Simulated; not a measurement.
# Timings for CH2OSSb: HF and r²SCAN

CH2OSSb has 6 atoms, and is taken here with a charge of +1 and with spin multiplicity 1. A run at the r²SCAN-D4/def2-SVP level (82 basis functions) finished in 2.1 s, on 2 threads of an Intel Xeon at 2.5 GHz (Skylake/Cascade Lake). Every run below took under ten seconds.

Neighbour distances include: Sb–S 2.38 Å, Sb–O 1.96 Å, C–Sb 2.68 Å, C–S 1.82 Å. Single points, run with an electronic-structure code. Each one ran with 2 threads of an Intel Xeon at 2.5 GHz (Skylake/Cascade Lake).

| Method | Basis | Energy (hartree) | HOMO–LUMO gap (eV) | Wall time | Notes |
| --- | --- | --- | --- | --- | --- |
| r²SCAN-D4 | def2-SVP (82 functions) | −752.49031 | 2.84 | 2.1 s | no search from other starts; core potential |
| HF | STO-3G (48 functions) | −6756.77826 | – | 1.1 s |  |

No ratio is drawn from the two times, since the runs differ in settings.

The r²SCAN-D4/def2-SVP run was launched with `dft run input.yaml --threads 2 --pin off --max-ram 4350MiB --events-out events.jsonl --progress --plain --runs-dir runs`.

Times are wall-clock times, each measured once on a host shared with other jobs, which makes it rough. The program was a development build of December 2026, and later builds may differ in speed. Unless noted, its times include a search for a lower state from other starts. The results hold for the settings shown, and need not be converged.
